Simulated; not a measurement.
# How long does r²SCAN take for SiH3O3?

SiH3O3 (SMILES [O]O[SiH2]O) has 7 atoms, and is taken here as neutral and with spin multiplicity 2. A run at the r²SCAN-D4/def2-SVP level (75 basis functions) took 5.1 s, on 1 thread of an Intel Xeon at 2.5 GHz (Skylake/Cascade Lake). Every run below took under ten seconds.

Neighbour distances: Si–O 1.61 to 1.70 Å, O–O 1.32 Å, Si–H 1.45 Å, O–H 0.96 Å. Single points, run with an electronic-structure code. Settings: unrestricted. Each one ran with 1 thread of an Intel Xeon at 2.5 GHz (Skylake/Cascade Lake).
- r²SCAN-D4 (def2-SVP, 75 functions; no search from other starts): 5.1 s; energy −516.48925 hartree
- HF (STO-3G, 27 functions): 1.1 s; energy −508.84922 hartree

No cost ratio is given, since the runs differ in settings.

The r²SCAN-D4/def2-SVP run was launched with `dft run input.yaml --threads 1 --pin off --max-ram 2610MiB --events-out events.jsonl --progress --plain --runs-dir runs`.

Times are wall-clock times, each measured once on a shared host, where other jobs can slow it. The times of the program are those of a development build of December 2026. Unless noted, its times include a search for a lower state from other starts. Results belong to these settings; their convergence is not shown here.
